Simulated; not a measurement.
# C2H4BClO2: results and run times by method

C2H4BClO2 (SMILES OC=CB(O)Cl) has 10 atoms, and is taken here as neutral and with spin multiplicity 1. A run at the CCSD(T)/def2-TZVPP level (253 basis functions) took 3.4 min, on 4 threads of an Arm Neoverse V2. Every run below took under five minutes.

Neighbour distances include: B–Cl 1.79 Å, C–O 1.34 Å, B–O 1.36 Å, C–C 1.34 Å. Single points, run with an electronic-structure code. Each run used 4 threads of an Arm Neoverse V2.

| Method | Basis | Energy (hartree) | Correlation energy (hartree) | HOMO–LUMO gap (eV) | Dipole (D) | Wall time | Notes |
| --- | --- | --- | --- | --- | --- | --- | --- |
| PBE-D4 | def2-TZVPP (253 functions) | −713.85291 | – | 4.36 | 0.93 | 2.5 s | also forces |
| r²SCAN-D4 | def2-TZVPP (253 functions) | −714.17007 | – | 4.81 | 0.95 | 4.9 s | also forces |
| B3LYP-D4 | def2-TZVPP (253 functions) | −714.36672 | – | 6.03 | 0.81 | 4.6 s | also forces |
| PBE0-D4 | def2-TZVPP (253 functions) | −713.89925 | – | 6.46 | – | 3.0 s |  |
| ωB97X-V | def2-TZVPP (253 functions) | −714.18273 | – | 10.94 | – | 7.5 s |  |
| B2PLYP | def2-TZVPP (253 functions) | −714.01344 | – | – | – | 5.5 s | 10 frozen orbitals |
| MP2 | def2-QZVPP (475 functions) | −713.37743 | −1.16104 | – | – | 21 s | 10 frozen orbitals |
| CCSD(T) | def2-TZVPP (253 functions) | −713.34915 | −1.15677 | – | – | 3.4 min | 10 frozen orbitals |

At the same numerical settings on the same kind of machine, r²SCAN-D4/def2-TZVPP took about 2.0 times as long as PBE-D4/def2-TZVPP, and B3LYP-D4/def2-TZVPP about 1.9 times. No ratio to PBE-D4/def2-TZVPP is drawn for the other higher levels, since the runs differ in settings.

The CCSD(T)/def2-TZVPP run was launched with `dft run in.yaml --threads 4 --pin off --events-out ev --progress --plain --max-ram 10444MiB`.

Each time is the wall time of a single run on a shared host, where other jobs can slow it. The times of the program are those of a development build of December 2026. Unless noted, its times include a search for a lower state from other starts. The results hold for the settings shown, and need not be converged.
